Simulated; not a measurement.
# MgSO2: results and run times by method

MgSO2 has 4 atoms, and is taken here as neutral and with spin multiplicity 1. A run at the r²SCAN-D4/def2-SVP level (64 basis functions) needed 1.1 s, on 2 threads of an Arm Neoverse V1. Every run below took under ten seconds.

Neighbour distances: Mg–S 2.33 Å, S–O 1.47 Å. Single points, computed with an electronic-structure code. Hardware for each run: 2 threads of an Arm Neoverse V1.

| Method | Basis | Energy (hartree) | Wall time | Notes |
| --- | --- | --- | --- | --- |
| r²SCAN-D4 | def2-SVP (64 functions) | −748.20038 | 1.1 s | no search from other starts |
| HF | STO-3G (28 functions) | −737.62120 | 0.12 s |  |

No cost ratio is given, since the runs differ in settings.

The r²SCAN-D4/def2-SVP run was launched with `dft run input.yaml --threads 2 --pin off --max-ram 4350MiB --events-out events.jsonl --progress --plain --runs-dir runs`.

Each time is the wall time of a single run on a shared host, where other jobs can slow it. The program was a development build of December 2026, and later builds may differ in speed. Unless noted, its times include a search for a lower state from other starts. The results hold for the settings shown, and need not be converged.
